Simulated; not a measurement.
How long does r²SCAN take for SnCl2?

The system is a periodic cell of composition SnCl2. A relaxation of cell and atoms at the r²SCAN level (24 atoms, 4×6×2 k mesh) took 2.4 min, on 8 threads of an AMD EPYC 9R45 (Zen 5).

Starting cell: 24 atoms, space group P2_1/c, edges of 9.630, 4.325 and 15.984 Å, angles of 90°, 27.74 Å³ per atom. Relaxations of cell and atoms, run with an electronic-structure code. Settings: a 4×6×2 k mesh; no spin polarisation.

Method  Basis                         Relaxed volume (Å³/atom)  Gap (eV)  Wall time  Hardware
PBE     PAW (an earlier set), 420 eV  30.89                     3.14      8.1 min    8 threads, AMD EPYC 7R43 (Zen 3)
PBEsol  PAW (an earlier set), 420 eV  25.58                     2.96      3.6 min    8 threads, AMD EPYC 7R43 (Zen 3)
r²SCAN  PAW (an earlier set), 500 eV  27.86                     3.43      2.4 min    8 threads, AMD EPYC 9R45 (Zen 5)

No ratio to PBE is drawn for r²SCAN, since the runs differ in hardware and settings.

The r²SCAN run was launched with:
    dft run input.yaml --threads 8 --pin off --max-ram 22528MiB --backend cpu --events-out ev --progress --plain --runs-dir out

Times are wall-clock times, each measured once on a shared host, where other jobs can slow it. The program was a development build of December 2026, and later builds may differ in speed. Gaps are read on the k mesh, which can miss the band edges. The results hold for the settings shown, and need not be converged.
